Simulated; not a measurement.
# Timings for Y4: PBE, RPA@PBE and more

Y4 has 4 atoms, and is taken here with a charge of +1 and with spin multiplicity 2. A run at the RPA@PBE/def2-TZVP level (160 basis functions) needed 36 s, on 4 threads of an Arm Neoverse V1, building on an earlier run. Every run below took under five minutes.

Neighbour distances: Y–Y 3.19 to 3.29 Å. Single points, run with an electronic-structure code. Settings: unrestricted; no search from other starts. Hardware for each run: 4 threads of an Arm Neoverse V1.

| Method | Basis | Energy (hartree) | Correlation energy (hartree) | Wall time | Notes |
| --- | --- | --- | --- | --- | --- |
| LDA | def2-TZVP (160 functions) | −152.53988 | – | 8.5 s | core potential; started from an earlier run |
| PBE-D4 | def2-TZVP (160 functions) | −152.98543 | – | 22 s | core potential; started from an earlier run |
| B97M-V | def2-TZVP (160 functions) | −152.99436 | – | 97 s | core potential; started from an earlier run |
| r²SCAN-D4 | def2-TZVP (160 functions) | −152.99639 | – | 49 s | core potential; started from an earlier run |
| HF | STO-3G (108 functions) | −13189.65991 | – | 10 s |  |
| B3LYP-D4 | def2-TZVP (160 functions) | −152.98336 | – | 24 s | core potential; started from an earlier run |
| CAM-B3LYP-D4 | def2-TZVP (160 functions) | −152.73855 | – | 29 s | core potential; started from an earlier run |
| PBE0-D4 | def2-TZVP (160 functions) | −152.90145 | – | 24 s | core potential; started from an earlier run |
| PBE-QIDH | def2-TZVP (160 functions) | −152.63540 | – | 44 s | no frozen orbitals; core potential; started from an earlier run; also forces |
| MP2 | def2-TZVP (160 functions) | −152.10788 | −0.88533 | 6.5 s | no frozen orbitals; core potential; started from an earlier run |
| RPA@PBE | def2-TZVP (160 functions) | −152.58309 | −1.47726 | 36 s | no frozen orbitals; core potential; started from an earlier run |

No ratio to PBE-D4/def2-TZVP is drawn for the higher levels, because of different settings or a start from an earlier run. ⟨S²⟩ of the unrestricted determinant reaches 3.75, against 0.75 for a pure spin state.

The RPA@PBE/def2-TZVP run was launched with `dft run in.yaml --threads 4 --pin off --events-out ev --progress --plain --max-ram 3916MiB`.

Times are wall-clock times, each measured once on a shared host, where other jobs can slow it. The program was a development build of December 2026, and later builds may differ in speed. Results belong to these settings; their convergence is not shown here.
